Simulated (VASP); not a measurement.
# Mn3SiC at 2 levels of theory: results, times and hardware

The system is a crystal of composition Mn3SiC. A run at the r²SCAN level (5 atoms, 9×9×9 k mesh) finished in 5.0 min in VASP, with 1 MPI rank on an AMD EPYC 7R13 (Zen 3). Every run below took under ten minutes.

Cell: 5 atoms, space group Pm-3m, edges of 3.884 Å, angles of 90°, 11.72 Å³ per atom. Single point, computed with VASP 6.6.1. Settings: plane waves to 660 eV with PAW (C, Mn_pv, Si); a 9×9×9 k mesh; no spin polarisation. r²SCAN took 5.0 min with 1 MPI rank on an AMD EPYC 7R13 (Zen 3). Result: no gap, pressure −28.3 GPa.

The time of r²SCAN includes a first step with PBE, which took 69 s. A busy host probably lengthened the run of r²SCAN.

Another cell: 5 atoms, space group Pm-3m, edges of 3.901 Å, angles of 90°, 11.87 Å³ per atom. Single point with fields on a grid, computed with VASP 6.6.1. Settings: plane waves to 600 eV with PAW (C, Mn_pv, Si); a 9×9×9 k mesh; no spin polarisation. PBE took 43 s with 1 MPI rank on an AMD EPYC 7R13 (Zen 3). Result: no gap, pressure −25.0 GPa.

Each step of the r²SCAN run was launched with `mpirun -np 1 vasp_std > vasp.out`.

Each time is the wall time of a single run on a shared host, where other jobs can slow it. The results hold for the settings shown, and need not be converged.
